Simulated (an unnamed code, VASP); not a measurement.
# TlGeBr3: results and run times by method

The system is a crystal of composition TlGeBr3. A relaxation of cell and atoms at the r²SCAN+rVV10 level (10 atoms, 4×4×4 k mesh) needed 5.5 min in the unnamed code, on 4 threads of an Intel Xeon at 2.7 GHz.

Starting cell: 10 atoms, space group R-3, edges of 8.410 Å, angles of 52.4°, 34.58 Å³ per atom. Relaxation of cell and atoms, run with the unnamed code. Settings: plane waves to 500 eV with PAW; a 4×4×4 k mesh; no spin polarisation. r²SCAN+rVV10 took 5.5 min on 4 threads of an Intel Xeon at 2.7 GHz. Result: relaxed volume 34.58 Å³/atom, gap 3.20 eV.

The cell is the same as at the start above. Single point with forces and stress, run with VASP 6.6.1. Settings: plane waves to 500 eV with PAW (Br, Ge_d, Tl_d); a 4×4×4 k mesh; no spin polarisation; PBEsol. Result: gap 2.47 eV, pressure 0.0 GPa, largest force 0.011 eV/Å.

The r²SCAN+rVV10 run was launched with `dft run input.yaml --threads 4 --pin off --max-ram 4608MiB --backend cpu --events-out ev --progress --plain --runs-dir out`.

Each time is the wall time of a single run on a host shared with other jobs, which makes it rough. The times of the unnamed code are those of a development build of December 2026. Gaps are read on the k mesh, which can miss the band edges. Results belong to these settings; their convergence is not shown here.
